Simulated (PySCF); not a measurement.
# The cost of calculations on C9H8O2Si

C9H8O2Si (SMILES O=C(O)c1cccc2c1C=C[SiH2]2) has 20 atoms, and is taken here as neutral and with spin multiplicity 1. An NMR calculation at the PBE0/pcSseg-1 level (251 basis functions) finished in 1.8 min in PySCF, on 1 thread of an Arm Neoverse N1. Every run below took under ten minutes.

Neighbour distances include: Si–C 1.87 to 1.88 Å, C–O 1.21 to 1.34 Å, C–C 1.35 to 1.49 Å, Si–H 1.50 Å. NMR calculations, computed with PySCF 2.14.0 (with in-house routines). Settings: density fitting. Each run used 1 thread of an Arm Neoverse N1.
- PBE (pcSseg-2, 551 functions): 8.2 min; mean C shielding 30.9 ppm, mean H shielding 24.14 ppm, HOMO–LUMO gap 3.28 eV
- PBE0 (pcSseg-1, 251 functions; continuum solvent, dimethylsulfoxide): 1.8 min; mean C shielding 38.2 ppm, mean H shielding 24.05 ppm, HOMO–LUMO gap 5.03 eV

No cost ratio is given, since the runs differ in settings.

Each time is the wall time of a single run on a shared host, where other jobs can slow it. Results belong to these settings; their convergence is not shown here.
